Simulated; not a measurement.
# What r²SCAN and CCSD(T) cost for C5H9NO

C5H9NO (SMILES C=C(N)C=COC) has 16 atoms, and is taken here as neutral and with spin multiplicity 1. A run at the CCSD(T)/def2-SVP level (143 basis functions) took 93 s, on 2 threads of an Intel Xeon at 2.5 GHz (Skylake/Cascade Lake). Every run below took under five minutes.

Neighbour distances include: C–O 1.35 to 1.42 Å, C–N 1.40 Å, C–C 1.36 to 1.47 Å, N–H 1.02 Å. Single points, computed with an electronic-structure code. Each one ran with 2 threads of an Intel Xeon at 2.5 GHz (Skylake/Cascade Lake).

| Method | Basis | Energy (hartree) | Correlation energy (hartree) | Wall time | Notes |
| --- | --- | --- | --- | --- | --- |
| MP2 | def2-TZVPP (343 functions) | −325.23133 | −1.26993 | 38 s | 7 frozen orbitals |
| CCSD(T) | def2-SVP (143 functions) | −324.72216 | −1.12993 | 93 s | 7 frozen orbitals |

No cost ratio is given, since the runs differ in settings.

Another geometry was used too. Neighbour distances include: C–O 1.37 to 1.41 Å, C–N 1.38 Å, C–C 1.34 to 1.46 Å, N–H 1.01 Å. Single point, computed with an electronic-structure code. Settings: def2-SVP (143 functions); no search from other starts. r²SCAN-D4 took 5.1 s on 2 threads of an Intel Xeon at 2.5 GHz (Skylake/Cascade Lake). Result: energy −325.44291 hartree, HOMO–LUMO gap 3.63 eV.

The CCSD(T)/def2-SVP run was launched with `dft run input.yaml --threads 2 --pin off --max-ram 5220MiB --events-out events.jsonl --progress --plain --runs-dir runs`.

Times are wall-clock times, each measured once on a host shared with other jobs, which makes it rough. The times of the program are those of a development build of December 2026. Unless noted, its times include a search for a lower state from other starts. Results belong to these settings; their convergence is not shown here.
